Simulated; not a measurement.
# C2H4FLiSi: results and run times by method

C2H4FLiSi has 9 atoms, and is taken here as neutral and with spin multiplicity 1. A run at the r²SCAN-D4/def2-SVP level (89 basis functions) took 2.8 s, on 1 thread of an Arm Neoverse V1.

Neighbour distances include: Si–F 1.63 Å, Si–C 1.84 Å, Li–Si 2.88 Å, C–C 1.20 Å. Single points, run with an electronic-structure code. Each run used 1 thread of an Arm Neoverse V1.

| Method | Basis | Energy (hartree) | Wall time | Notes |
| --- | --- | --- | --- | --- |
| r²SCAN-D4 | def2-SVP (89 functions) | −475.06173 | 2.8 s | no search from other starts |
| HF | STO-3G (33 functions) | −468.08296 | 0.20 s |  |

No cost ratio is given, since the runs differ in settings.

The r²SCAN-D4/def2-SVP run was launched with `dft run input.yaml --threads 1 --pin off --max-ram 2610MiB --events-out events.jsonl --progress --plain --runs-dir runs`.

Times are wall-clock times, each measured once on a shared host, where other jobs can slow it. The times of the program are those of a development build of December 2026. Unless noted, its times include a search for a lower state from other starts. Results belong to these settings; their convergence is not shown here.
